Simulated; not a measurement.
# What PBE and CCSD(T) cost for CH4O2S

CH4O2S (SMILES C.O=S=O) has 8 atoms, and is taken here as neutral and with spin multiplicity 1. A run at the CCSD(T)/def2-TZVPPD level (236 basis functions) took 56 s, on 4 threads of an Intel Xeon Platinum 8375C (Ice Lake). Every run below took under a minute.

Neighbour distances: S–O 1.43 Å, C–H 1.09 Å. No bond of normal length joins CH4 and SO2, which come within 3.15 Å. Single points, run with an electronic-structure code. Each one ran with 4 threads of an Intel Xeon Platinum 8375C (Ice Lake).

| Method | Basis | Energy (hartree) | Correlation energy (hartree) | HOMO–LUMO gap (eV) | Wall time | Notes |
| --- | --- | --- | --- | --- | --- | --- |
| PBE-D4 | def2-TZVPPD (236 functions) | −588.87345 | – | – | 1.3 s |  |
| revPBE-D4 | def2-TZVPPD (236 functions) | −589.13456 | – | – | 1.4 s |  |
| B97M-V | def2-TZVPPD (236 functions) | −589.09427 | – | – | 4.5 s |  |
| r²SCAN-D4 | def2-TZVPPD (236 functions) | −589.12143 | – | – | 2.7 s |  |
| HF | STO-3G (28 functions) | −580.32935 | – | – | 0.10 s |  |
| B3LYP-D4 | def2-TZVPPD (236 functions) | −589.27093 | – | – | 2.3 s |  |
| HSE06-D4 | def2-TZVPPD (236 functions) | −588.87746 | – | – | 2.2 s |  |
| PBE0-D4 | def2-TZVPPD (236 functions) | −588.89391 | – | 6.16 | 2.8 s |  |
| B2PLYP | def2-TZVPPD (236 functions) | −588.98929 | – | – | 5.5 s | 8 frozen orbitals |
| MP2 | def2-QZVPPD (406 functions) | −588.46226 | −0.92145 | – | 16 s | 8 frozen orbitals |
| CCSD(T) | def2-TZVPPD (236 functions) | −588.43316 | −0.91362 | – | 56 s | 8 frozen orbitals |

With matching settings and hardware, PBE0-D4/def2-TZVPPD took about 2.2 times as long as PBE-D4/def2-TZVPPD, B2PLYP/def2-TZVPPD about 4.2 times and CCSD(T)/def2-TZVPPD about 43 times. No ratio to PBE-D4/def2-TZVPPD is drawn for MP2/def2-QZVPPD, since the runs differ in settings.

The CCSD(T)/def2-TZVPPD run was launched with `dft run in.yaml --threads 4 --pin off --events-out ev --progress --plain --max-ram 9574MiB`.

Each time is the wall time of a single run on a shared host, where other jobs can slow it. The program was a development build of December 2026, and later builds may differ in speed. Unless noted, its times include a search for a lower state from other starts. Results belong to these settings; their convergence is not shown here.
